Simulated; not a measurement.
# The cost of calculations on GeHSClF2

GeHSClF2 has 6 atoms, and is taken here with a charge of +1 and with spin multiplicity 2. A run at the CCSD(T)/def2-SVP level (101 basis functions) took 3.9 min, on 1 thread of an Arm Neoverse V1.

Neighbour distances: Ge–Cl 2.11 Å, Ge–S 2.17 Å, Ge–F 1.71 Å, S–H 1.35 Å. Single points, run with an electronic-structure code. Settings: unrestricted. Each one ran with 1 thread of an Arm Neoverse V1.

| Method | Basis | Energy (hartree) | Correlation energy (hartree) | Wall time | Notes |
| --- | --- | --- | --- | --- | --- |
| PBE | def2-SVP (101 functions) | −3133.88558 | – | 28 s |  |
| revPBE | def2-SVP (101 functions) | −3134.35695 | – | 27 s |  |
| r²SCAN | def2-SVP (101 functions) | −3134.59883 | – | 65 s |  |
| HF | def2-SVP (101 functions) | −3130.93076 | – | 9.6 s |  |
| B3LYP | 6-31G* (105 functions) | −3135.17311 | – | 39 s |  |
| PBE0 | def2-SVP (101 functions) | −3133.99384 | – | 39 s |  |
| MP2 | def2-SVP (101 functions) | −3131.76498 | −0.83421 | 14 s | 21 frozen orbitals |
| CCSD(T) | def2-SVP (101 functions) | −3131.80917 | −0.87840 | 3.9 min | 21 frozen orbitals |

No ratio to PBE/def2-SVP is drawn for the higher levels, because of different settings or searches for a lower state. MP2/def2-SVP gives 95 % of the correlation energy of CCSD(T)/def2-SVP.

The CCSD(T)/def2-SVP run was launched with `dft run run.yaml --threads 1 --pin off --max-ram 2610MiB --events-out events.jsonl --progress --plain --runs-dir runs`.

Each time is the wall time of a single run on a shared host, where other jobs can slow it. The program was a development build of December 2026, and later builds may differ in speed. Unless noted, its times include a search for a lower state from other starts. The results hold for the settings shown, and need not be converged.
